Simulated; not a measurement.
# How long does r²SCAN take for W2CN4?

The system is a crystal of composition W2CN4. A run at the r²SCAN level (14 atoms, 8×8×8 k mesh) finished in 31 s, on 1 thread of an AMD EPYC 7R43 (Zen 3). Every run below took under a minute.

Cell: 14 atoms, space group Fd-3m, edges of 5.616 Å, angles of 60°, 8.94 Å³ per atom. Single points with forces and stress, run with an electronic-structure code. Settings: no spin polarisation. Each run used 1 thread of an AMD EPYC 7R43 (Zen 3).
- PBE (plane waves to 420 eV with PAW; 6×6×6 mesh): 8.1 s; no gap, pressure 0.0 GPa, largest force 0.013 eV/Å
- r²SCAN (plane waves to 500 eV with PAW; 8×8×8 mesh): 31 s; no gap, pressure −6.0 GPa, largest force 0.198 eV/Å

No cost ratio is given, since the runs differ in settings.

The r²SCAN run was launched with `dft run input.yaml --threads 1 --pin off --max-ram 2560MiB --backend cpu --events-out ev --progress --plain --runs-dir out`.

Each time is the wall time of a single run on a host shared with other jobs, which makes it rough. The times of the program are those of a development build of December 2026. Results belong to these settings; their convergence is not shown here.
